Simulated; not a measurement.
# What PBE and PBE0 cost for TiH2Cl2

TiH2Cl2 has 5 atoms, and is taken here as neutral and with spin multiplicity 3, which need not be its ground state. A run at the PBE0-D4/def2-TZVP level (131 basis functions) took 4.7 s, on 4 threads of an Arm Neoverse V2. Every run below took under ten seconds.

Neighbour distances: Ti–Cl 2.17 Å, Ti–H 1.69 Å. Single points, run with an electronic-structure code. Settings: def2-TZVP (131 functions); unrestricted; no search from other starts. Each run used 4 threads of an Arm Neoverse V2.

| Method | Energy (hartree) | Wall time | Notes |
| --- | --- | --- | --- |
| PBE-D4 | −1770.48825 | 1.6 s | started from an earlier run |
| r²SCAN-D4 | −1770.99303 | 4.2 s | started from an earlier run |
| PBE0-D4 | −1770.57232 | 4.7 s |  |

No ratio to PBE-D4 is drawn for r²SCAN-D4 or PBE0-D4, because of different settings or a start from an earlier run.

The PBE0-D4 run was launched with `dft run in.yaml --threads 4 --pin off --events-out ev --progress --plain --max-ram 3916MiB`.

Times are wall-clock times, each measured once on a host shared with other jobs, which makes it rough. The times of the program are those of a development build of December 2026. The results hold for the settings shown, and need not be converged.
